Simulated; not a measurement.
# How long does r²SCAN take for Zr2Zn2N?

The system is a crystal of composition Zr2Zn2N. A run at the r²SCAN level (5 atoms, 12×12×4 k mesh) took 13 s, on 1 thread of an Intel Xeon 6975P-C (Granite Rapids). Every run below took under a minute.

Cell: 5 atoms, space group P-3m1, edges of 3.263, 3.263 and 8.887 Å, angles of 90°, 90° and 120°, 16.39 Å³ per atom. Single points with forces and stress, run with an electronic-structure code. Settings: a 12×12×4 k mesh; no spin polarisation. Each run used 1 thread of an Intel Xeon 6975P-C (Granite Rapids).

| Method | Basis | Gap (eV) | Pressure (GPa) | Largest force (eV/Å) | Wall time | Notes |
| --- | --- | --- | --- | --- | --- | --- |
| PBE | PAW, 420 eV | none | 0.0 | 0.003 | 38 s | also bands on a path, DOS, Bader charges, populations and fields on a grid |
| r²SCAN | PAW, 500 eV | none | −1.6 | 0.095 | 13 s |  |

No ratio is drawn from the two times, since the runs differ in settings.

The r²SCAN run was launched with `dft run input.yaml --threads 1 --pin off --max-ram 2560MiB --backend cpu --events-out ev --progress --plain --runs-dir out`.

Times are wall-clock times, each measured once on a shared host, where other jobs can slow it. The times of the program are those of a development build of December 2026. The results hold for the settings shown, and need not be converged.
